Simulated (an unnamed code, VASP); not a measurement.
# How long does r²SCAN take for NaTaCl6?

The system is a crystal of composition NaTaCl6. A relaxation of cell and atoms at the r²SCAN+rVV10 level (8 atoms, 4×4×4 k mesh) took 88 s in the unnamed code, on 4 threads of an Arm Neoverse V2.

Starting cell: 8 atoms, space group Amm2, edges of 5.820, 5.820 and 7.151 Å, angles of 90°, 90° and 88.9°, 30.27 Å³ per atom. Relaxation of cell and atoms, computed with the unnamed code. Further output: fields on a grid. Settings: plane waves to 500 eV with PAW; a 4×4×4 k mesh; no spin polarisation. r²SCAN+rVV10 took 88 s on 4 threads of an Arm Neoverse V2. Result: relaxed volume 30.07 Å³/atom, gap 1.24 eV.

The cell is the same as at the start above. Single point with forces and stress, computed with VASP 6.6.1. Settings: plane waves to 500 eV with PAW (Cl, Na_pv, Ta_pv); a 4×4×2 k mesh; no spin polarisation. PBEsol result: gap 1.07 eV, pressure 0.0 GPa, largest force 0.017 eV/Å.

A busy host probably lengthened the run of PBEsol.

The r²SCAN+rVV10 run was launched with `dft run input.yaml --threads 4 --pin off --max-ram 4608MiB --backend cpu --events-out ev --progress --plain --runs-dir out`.

Each time is the wall time of a single run on a host shared with other jobs, which makes it rough. The times of the unnamed code are those of a development build of December 2026. Gaps are read on the k mesh, which can miss the band edges. Results belong to these settings; their convergence is not shown here.
